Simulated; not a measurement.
The cost of calculations on ZrH2O3

ZrH2O3 has 6 atoms, and is taken here as neutral and with spin multiplicity 1. A run at the CCSD(T)/def2-TZVPP level (177 basis functions) needed 63 s, on 4 threads of an Arm Neoverse V1, building on an earlier run. Every run below took under five minutes.

Neighbour distances: Zr–O 1.78 to 1.98 Å, O–O 1.49 Å, Zr–H 2.28 to 2.39 Å. Single points, computed with an electronic-structure code. Settings: no search from other starts; core potential; started from an earlier run. Hardware for each run: 4 threads of an Arm Neoverse V1.

Method        Basis                       Energy (hartree)  Correlation energy (hartree)  HOMO–LUMO gap (eV)  Dipole (D)  Wall time  Notes
BLYP-D4       def2-TZVP (145 functions)   −273.98596        –                             1.93                –           1.2 s
PBE-D4        def2-TZVP (145 functions)   −273.81406        –                             2.03                6.95        1.2 s      also forces
r²SCAN-D4     def2-TZVP (145 functions)   −273.93105        –                             2.58                –           2.3 s
CAM-B3LYP-D4  def2-TZVP (145 functions)   −273.88990        –                             6.35                –           1.6 s
PBE0-D4       def2-TZVP (145 functions)   −273.75054        –                             4.20                –           1.4 s
CCSD(T)       def2-TZVPP (177 functions)  −273.46445        −1.15464                      –                   –           63 s       3 frozen orbitals

No ratio to PBE-D4/def2-TZVP is drawn for the higher levels, since the runs differ in settings.

The CCSD(T)/def2-TZVPP run was launched with:
    dft run in.yaml --threads 4 --pin off --events-out ev --progress --plain --max-ram 3916MiB

Times are wall-clock times, each measured once on a shared host, where other jobs can slow it. The times of the program are those of a development build of December 2026. Results belong to these settings; their convergence is not shown here.
